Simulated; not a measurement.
# What PBE and HSE06 cost for Hf27H2O54

The system is a slab of composition Hf27H2O54. A run at the HSE06-D3(BJ) level (83 atoms, 1×1×1 k mesh) needed 21 s, on one NVIDIA H100 GPU and 4 threads of an AMD EPYC 7R13 (Zen 3). Every run below took under a minute.

Cell: 83 atoms, edges of 10.776, 10.776 and 22.832 Å, angles of 90°, 90° and 60°. Single points, computed with an electronic-structure code. Settings: a 1×1×1 k mesh; no spin polarisation. Each one ran with one NVIDIA H100 GPU and 4 threads of an AMD EPYC 7R13 (Zen 3).

| Method | Basis | Gap (eV) | Largest force (eV/Å) | Wall time | Notes |
| --- | --- | --- | --- | --- | --- |
| PBE | PAW, 420 eV | 3.59 | 0.615 | 2.6 s | also forces |
| r²SCAN | PAW, 500 eV | 4.06 | 0.771 | 3.8 s | also forces |
| HSE06-D3(BJ) | PAW, 420 eV | 5.07 | – | 21 s |  |

No ratio to PBE is drawn for r²SCAN or HSE06-D3(BJ), since the runs differ in settings. The gap is 1.48 eV wider with HSE06-D3(BJ) than with PBE. The forces show that the atoms are well away from equilibrium.

Each time is the wall time of a single run on a host shared with other jobs, which makes it rough. Other jobs may have used the GPU too. The times of the program are those of a development build of December 2026. Gaps lie between the cell's highest filled and lowest empty level on the k mesh. The results hold for the settings shown, and need not be converged.
